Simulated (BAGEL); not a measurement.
# CH3ClSi: results and run times by method

CH3ClSi (SMILES [SiH3][C]Cl) has 6 atoms, and is taken here as neutral and with spin multiplicity 1. A run at the B3LYP/def2-SVPD level (95 basis functions) needed 5.4 s in BAGEL, on 1 thread of an Arm Neoverse V2.

Neighbour distances: C–Cl 1.63 Å, Si–C 1.84 Å, Si–H 1.46 to 1.47 Å. Single points, computed with BAGEL 1.2.2. Settings: def2-SVPD (95 functions); density fitting with qzvpp-jkfit. Each run used 1 thread of an Arm Neoverse V2.

| Method | Energy (hartree) | HOMO–LUMO gap (eV) | Dipole (D) | Wall time |
| --- | --- | --- | --- | --- |
| HF | −787.63665 | 9.50 | 1.31 | 1.2 s |
| B3LYP | −789.22250 | 1.80 | 1.26 | 5.4 s |
| PBE0 | −788.85674 | 2.17 | 1.27 | 5.1 s |

No ratio to HF is drawn for B3LYP or PBE0, because of a very short run.

The B3LYP run was launched with `BAGEL_NUM_THREADS=1 BAGEL dft.json > dft.out`.

Each time is the wall time of a single run on a shared host, where other jobs can slow it. Results belong to these settings; their convergence is not shown here.
